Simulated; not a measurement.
CH2AlClSi at 3 levels of theory: results, times and hardware

CH2AlClSi (SMILES [Cl][Al]1[CH]=[SiH]1) has 6 atoms, and is taken here as neutral and with spin multiplicity 1. A run at the CCSD(T)/def2-TZVP level (154 basis functions) needed 20 s, on 1 thread of an Intel Xeon Platinum 8488C (Sapphire Rapids).

Neighbour distances include: Al–Cl 2.09 Å, Al–Si 2.26 Å, Si–C 1.78 Å, Al–C 1.88 Å. Single points, run with an electronic-structure code. Each run used 1 thread of an Intel Xeon Platinum 8488C (Sapphire Rapids).

Method   Basis                       Energy (hartree)  Correlation energy (hartree)  HOMO–LUMO gap (eV)  Dipole (D)  Wall time  Notes
PBE0     def2-TZVPD (187 functions)  −1031.03379       –                             5.42                1.03        7.5 s      also forces
CCSD(T)  def2-TZVP (154 functions)   −1029.99888       −0.58638                      –                   –           20 s       16 frozen orbitals

No cost ratio is given, since the runs differ in settings.

Another geometry was used too. Neighbour distances include: Al–Cl 2.04 Å, Al–Si 2.38 Å, Si–C 1.83 Å, Al–C 1.94 Å. Single point, computed with an electronic-structure code. Settings: def2-SVP (78 functions); no search from other starts. r²SCAN-D4 took 1.4 s on 1 thread of an Intel Xeon Platinum 8488C (Sapphire Rapids). Result: energy −1030.97523 hartree.

The CCSD(T)/def2-TZVP run was launched with:
    dft run input.yaml --threads 1 --pin off --max-ram 2610MiB --events-out events.jsonl --progress --plain --runs-dir runs

Each time is the wall time of a single run on a shared host, where other jobs can slow it. The times of the program are those of a development build of December 2026. Unless noted, its times include a search for a lower state from other starts. Results belong to these settings; their convergence is not shown here.
